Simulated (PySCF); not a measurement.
# How long does CAM-B3LYP take for DyH6O3?

DyH6O3 has 10 atoms, and is taken here with a charge of +2 and with spin multiplicity 1. A run at the CAM-B3LYP level (103 basis functions) needed 6.6 s in PySCF, on 2 threads of an Arm Neoverse V1, building on an earlier run. Every run below took under ten seconds.

Neighbour distances: Dy–O 2.45 Å, O–H 0.97 Å. Single points with forces, run with PySCF 2.14.0. Settings: Dy lcecp-0-SVP with ECP56, O def2-SVP, H def2-SVP (103 functions); density fitting; 10 f electrons in the core, outside the multiplicity; started from an earlier run. Each run used 2 threads of an Arm Neoverse V1.
- BP86: 5.5 s; energy −259.64551 hartree, HOMO–LUMO gap 6.75 eV
- CAM-B3LYP: 6.6 s; energy −259.48622 hartree, HOMO–LUMO gap 11.27 eV

No ratio is drawn from the two times, because of a start from an earlier run.

The CAM-B3LYP run was launched with `OMP_NUM_THREADS=2 python run.py`.

Times are wall-clock times, each measured once on a host shared with other jobs, which makes it rough. The results hold for the settings shown, and need not be converged.
